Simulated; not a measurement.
AlSi2PH6: results and run times by method

AlSi2PH6 has 10 atoms, and is taken here as neutral and with spin multiplicity 1. A run at the r²SCAN-D4/def2-SVP level (102 basis functions) needed 1.2 s, on 2 threads of an Intel Xeon 6975P-C (Granite Rapids). Every run below took under ten seconds.

Neighbour distances include: Si–P 2.25 to 2.26 Å, Al–P 2.63 Å, Al–Si 2.63 to 2.64 Å, P–H 1.40 Å. Single points, run with an electronic-structure code. Each run used 2 threads of an Intel Xeon 6975P-C (Granite Rapids).

Method     Basis                     Energy (hartree)  HOMO–LUMO gap (eV)  Wall time  Notes
r²SCAN-D4  def2-SVP (102 functions)  −1165.78653       2.22                1.2 s      no search from other starts
HF         STO-3G (42 functions)     −1150.45904       –                   0.14 s

No cost ratio is given, since the runs differ in settings.

The r²SCAN-D4/def2-SVP run was launched with:
    dft run input.yaml --threads 2 --pin off --max-ram 4350MiB --events-out events.jsonl --progress --plain --runs-dir runs

Each time is the wall time of a single run on a shared host, where other jobs can slow it. The times of the program are those of a development build of December 2026. Unless noted, its times include a search for a lower state from other starts. Results belong to these settings; their convergence is not shown here.
